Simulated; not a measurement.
# Timings for KPbBr3: PBE, MP2 and more

KPbBr3 has 5 atoms, and is taken here as neutral and with spin multiplicity 3, which need not be its ground state. A run at the MP2/def2-TZVP level (227 basis functions) needed 35 s, on 4 threads of an Intel Xeon Platinum 8259CL (Cascade Lake), building on an earlier run.

Neighbour distances: Pb–Br 2.83 to 2.97 Å, K–Pb 4.22 Å, Br–Br 2.96 Å, K–Br 3.11 to 3.27 Å. Single points, run with an electronic-structure code. Settings: def2-TZVP (227 functions); unrestricted; no search from other starts; core potential; started from an earlier run. Each one ran with 4 threads of an Intel Xeon Platinum 8259CL (Cascade Lake).

| Method | Energy (hartree) | Correlation energy (hartree) | Wall time | Notes |
| --- | --- | --- | --- | --- |
| PBE-D4 | −8514.09917 | – | 9.0 s |  |
| r²SCAN-D4 | −8515.45399 | – | 20 s |  |
| LC-ωPBE | −8514.24215 | – | 20 s |  |
| PBE0-D4 | −8514.37979 | – | 23 s |  |
| B2PLYP | −8513.90944 | – | 35 s | 36 frozen orbitals |
| MP2 | −8509.78722 | −1.36004 | 35 s | 36 frozen orbitals |

No ratio to PBE-D4 is drawn for the higher levels, because of a start from an earlier run.

The MP2 run was launched with `dft run in.yaml --threads 4 --pin off --events-out ev --progress --plain --max-ram 8704MiB`.

Times are wall-clock times, each measured once on a shared host, where other jobs can slow it. The times of the program are those of a development build of December 2026. Results belong to these settings; their convergence is not shown here.
